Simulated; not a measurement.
# Timings for HfI2Cl2: LDA, CCSD(T) and more

HfI2Cl2 (SMILES [Cl][Hf]([Cl])([I])[I]) has 5 atoms, and is taken here as neutral and with spin multiplicity 1. A run at the CCSD(T)/def2-TZVPP level (240 basis functions) took 1.9 min, on 4 threads of an Intel Xeon 6975P-C (Granite Rapids).

Neighbour distances: Hf–I 2.68 Å, Hf–Cl 2.31 Å. Single points, computed with an electronic-structure code. Settings: core potential. Each one ran with 4 threads of an Intel Xeon 6975P-C (Granite Rapids).

| Method | Basis | Energy (hartree) | Correlation energy (hartree) | HOMO–LUMO gap (eV) | Dipole (D) | Wall time | Notes |
| --- | --- | --- | --- | --- | --- | --- | --- |
| LDA | def2-TZVPP (240 functions) | −1560.27163 | – | 3.78 | – | 1.1 s |  |
| BLYP-D4 | def2-TZVPP (240 functions) | −1564.05518 | – | 3.79 | – | 1.6 s |  |
| B97M-V | def2-TZVPP (240 functions) | −1563.92106 | – | 4.33 | – | 6.5 s |  |
| r²SCAN-D4 | def2-TZVPP (240 functions) | −1564.38258 | – | 4.27 | 0.39 | 4.0 s | also forces |
| HSE06-D4 | def2-TZVPP (240 functions) | −1563.87988 | – | 4.89 | – | 3.6 s |  |
| PBE0-D4 | def2-TZVPP (240 functions) | −1563.89928 | – | 5.64 | – | 3.2 s |  |
| r²SCAN0-D4 | def2-TZVPP (240 functions) | −1564.28170 | – | 5.93 | – | 5.5 s |  |
| PBE-QIDH | def2-TZVPP (240 functions) | −1563.34656 | – | – | – | 5.5 s | 18 frozen orbitals |
| MP2 | def2-QZVPP (385 functions) | −1562.29820 | −2.11442 | – | – | 11 s | 18 frozen orbitals |
| RPA@PBE | def2-TZVPP (240 functions) | −1562.37083 | −2.28909 | – | – | 6.5 s | 18 frozen orbitals |
| CCSD(T) | def2-TZVPP (240 functions) | −1561.85330 | −1.69774 | – | – | 1.9 min | 18 frozen orbitals |

At the same numerical settings on the same kind of machine, PBE-QIDH/def2-TZVPP took about 5.2 times as long as LDA/def2-TZVPP, RPA@PBE/def2-TZVPP about 6.2 times and CCSD(T)/def2-TZVPP about 110 times. No ratio to LDA/def2-TZVPP is drawn for r²SCAN-D4/def2-TZVPP or MP2/def2-QZVPP, since the runs differ in settings.

The CCSD(T)/def2-TZVPP run was launched with `dft run in.yaml --threads 4 --pin off --events-out ev --progress --plain --max-ram 11315MiB`.

Times are wall-clock times, each measured once on a host shared with other jobs, which makes it rough. The program was a development build of December 2026, and later builds may differ in speed. Unless noted, its times include a search for a lower state from other starts. Results belong to these settings; their convergence is not shown here.
